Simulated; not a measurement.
# Timings for C5H12N2: r²SCAN and PBE0

C5H12N2 (SMILES NC1CCCNC1) has 19 atoms, and is taken here as neutral and with spin multiplicity 3, which need not be its ground state. A run at the PBE0/def2-SVPD level (236 basis functions) took 18 s, on 4 threads of an Arm Neoverse V1. Every run below took under a minute.

Neighbour distances: C–N 1.46 Å, C–C 1.53 to 1.54 Å, N–H 1.02 Å, C–H 1.10 to 1.12 Å. Single point, run with an electronic-structure code. Settings: def2-SVPD (236 functions); unrestricted. PBE0 took 18 s on 4 threads of an Arm Neoverse V1. Result: energy −306.48977 hartree.

Another geometry was used too. Neighbour distances: C–N 1.45 Å, C–C 1.53 to 1.54 Å, N–H 1.01 to 1.02 Å, C–H 1.09 to 1.11 Å. Single point, run with an electronic-structure code. Settings: def2-SVP (158 functions); unrestricted; no search from other starts. r²SCAN-D4 took 5.1 s on 4 threads of an Arm Neoverse V1. Result: energy −306.62443 hartree.

The PBE0/def2-SVPD run was launched with `dft run input.yaml --threads 4 --pin off --max-ram 7830MiB --events-out events.jsonl --progress --plain --runs-dir runs`.

Times are wall-clock times, each measured once on a host shared with other jobs, which makes it rough. The program was a development build of December 2026, and later builds may differ in speed. Unless noted, its times include a search for a lower state from other starts. Results belong to these settings; their convergence is not shown here.
